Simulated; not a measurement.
# AlSiH3OClF: results and run times by method

AlSiH3OClF (SMILES [F][AlH-]([Cl])[O+]=[SiH2]) has 8 atoms, and is taken here as neutral and with spin multiplicity 1. A run at the r²SCAN-D4/def2-SVP level (97 basis functions) finished in 6.9 s, on 1 thread of an AMD EPYC (Zen 3). Every run below took under ten seconds.

Neighbour distances include: Al–Cl 2.05 Å, Al–F 1.67 Å, Si–O 1.52 Å, Al–O 1.92 Å. Single points, run with an electronic-structure code. Hardware for each run: 1 thread of an AMD EPYC (Zen 3).

| Method | Basis | Energy (hartree) | HOMO–LUMO gap (eV) | Wall time | Notes |
| --- | --- | --- | --- | --- | --- |
| r²SCAN-D4 | def2-SVP (97 functions) | −1168.54333 | 2.11 | 6.9 s | no search from other starts |
| HF | STO-3G (40 functions) | −1152.94071 | – | 0.76 s |  |

No ratio is drawn from the two times, since the runs differ in settings.

The r²SCAN-D4/def2-SVP run was launched with `dft run input.yaml --threads 1 --pin off --max-ram 2610MiB --events-out events.jsonl --progress --plain --runs-dir runs`.

Times are wall-clock times, each measured once on a shared host, where other jobs can slow it. The times of the program are those of a development build of December 2026. Unless noted, its times include a search for a lower state from other starts. Results belong to these settings; their convergence is not shown here.
